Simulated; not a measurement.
# The cost of calculations on InAlNH3F

InAlNH3F has 7 atoms, and is taken here as neutral and with spin multiplicity 2. A run at the r²SCAN-D4/def2-SVP level (87 basis functions) needed 3.6 s, on 2 threads of an Arm Neoverse V2. Every run below took under ten seconds.

Neighbour distances include: In–Al 3.20 Å, In–N 2.30 Å, Al–F 1.73 Å, Al–N 1.83 Å. Single points, computed with an electronic-structure code. Settings: unrestricted. Hardware for each run: 2 threads of an Arm Neoverse V2.
- r²SCAN-D4 (def2-SVP, 87 functions; no search from other starts; core potential): 3.6 s; energy −588.79849 hartree
- HF (STO-3G, 49 functions): 3.9 s; energy −6075.45279 hartree

No ratio is drawn from the two times, since the runs differ in settings.

The r²SCAN-D4/def2-SVP run was launched with `dft run input.yaml --threads 2 --pin off --max-ram 4350MiB --events-out events.jsonl --progress --plain --runs-dir runs`.

Times are wall-clock times, each measured once on a shared host, where other jobs can slow it. The program was a development build of December 2026, and later builds may differ in speed. Unless noted, its times include a search for a lower state from other starts. Results belong to these settings; their convergence is not shown here.
